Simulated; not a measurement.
# ZrHCl3: results and run times by method

ZrHCl3 has 5 atoms, and is taken here with a charge of −1 and with spin multiplicity 2. A run at the PBE0-D4/def2-TZVPD level (187 basis functions) finished in 14 s, on 4 threads of an Arm Neoverse V2, building on an earlier run.

Neighbour distances: Zr–Cl 2.33 Å, Zr–H 1.83 Å. Single points, run with an electronic-structure code. Settings: def2-TZVPD (187 functions); unrestricted; no search from other starts; core potential; started from an earlier run. Each one ran with 4 threads of an Arm Neoverse V2.

| Method | Energy (hartree) | Wall time |
| --- | --- | --- |
| PBE-D4 | −1428.01246 | 8.5 s |
| r²SCAN-D4 | −1428.49871 | 24 s |
| PBE0-D4 | −1428.10229 | 14 s |

No ratio to PBE-D4 is drawn for r²SCAN-D4 or PBE0-D4, because of a start from an earlier run. The highest filled level lies above zero in at least one run, where the extra charge is then held only by the finite basis.

The PBE0-D4 run was launched with `dft run in.yaml --threads 4 --pin off --events-out ev --progress --plain --max-ram 3916MiB`.

Times are wall-clock times, each measured once on a host shared with other jobs, which makes it rough. The times of the program are those of a development build of December 2026. The results hold for the settings shown, and need not be converged.
